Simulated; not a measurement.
# Timings for C5H4FOS: r²SCAN, CCSD(T) and more

C5H4FOS (SMILES Oc1cc[s+]c(F)c1) has 12 atoms, and is taken here with a charge of +1 and with spin multiplicity 1. A run at the CCSD(T)/def2-SVP level (136 basis functions) finished in 27 s, on 4 threads of an Arm Neoverse V1. Every run below took under a minute.

Neighbour distances include: C–S 1.72 to 1.73 Å, C–F 1.31 Å, C–O 1.32 Å, C–C 1.37 to 1.43 Å. Single points, run with an electronic-structure code. Each run used 4 threads of an Arm Neoverse V1.

| Method | Basis | Energy (hartree) | Correlation energy (hartree) | HOMO–LUMO gap (eV) | Wall time | Notes |
| --- | --- | --- | --- | --- | --- | --- |
| PBE0 | def2-SVPD (205 functions) | −765.00711 | – | 5.50 | 6.3 s | also forces |
| MP2 | def2-TZVPP (315 functions) | −764.80443 | −1.41295 | – | 8.7 s | 12 frozen orbitals |
| CCSD(T) | def2-SVP (136 functions) | −764.03077 | −1.21602 | – | 27 s | 12 frozen orbitals |

No ratio to PBE0/def2-SVPD is drawn for MP2/def2-TZVPP or CCSD(T)/def2-SVP, since the runs differ in settings.

Another geometry was used too. Neighbour distances include: C–S 1.71 to 1.72 Å, C–F 1.31 Å, C–O 1.30 Å, C–C 1.36 to 1.42 Å. Single point, computed with an electronic-structure code. Settings: def2-SVP (136 functions); no search from other starts. r²SCAN-D4 took 2.0 s on 4 threads of an Arm Neoverse V1. Result: energy −765.30531 hartree.

The CCSD(T)/def2-SVP run was launched with `dft run input.yaml --threads 4 --pin off --max-ram 7830MiB --events-out events.jsonl --progress --plain --runs-dir runs`.

Times are wall-clock times, each measured once on a shared host, where other jobs can slow it. The times of the program are those of a development build of December 2026. Unless noted, its times include a search for a lower state from other starts. The results hold for the settings shown, and need not be converged.
